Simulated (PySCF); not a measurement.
# NaP3H5: results and run times by method

NaP3H5 has 9 atoms, and is taken here with a charge of +1 and with spin multiplicity 1. A run at the ωB97X-D3(BJ)/def2-TZVP level (173 basis functions) needed 7.4 s in PySCF, on 1 thread of an Arm Neoverse V1. Every run below took under a minute.

Neighbour distances: P–P 2.24 Å, Na–P 2.81 Å, P–H 1.42 to 1.43 Å. Single points, run with PySCF 2.14.0 (with in-house routines). Settings: def2-TZVP (173 functions); density fitting. Each run used 1 thread of an Arm Neoverse V1.
- PBE-D3(BJ): 11 s; energy −1188.61524 hartree, HOMO–LUMO gap 3.46 eV
- ωB97X-D3(BJ): 7.4 s; energy −1189.28609 hartree, HOMO–LUMO gap 8.73 eV

With matching settings and hardware, ωB97X-D3(BJ) took about 0.69 times as long as PBE-D3(BJ). A ratio under one can come from fewer iterations or a quieter host.

Times are wall-clock times, each measured once on a shared host, where other jobs can slow it. Results belong to these settings; their convergence is not shown here.
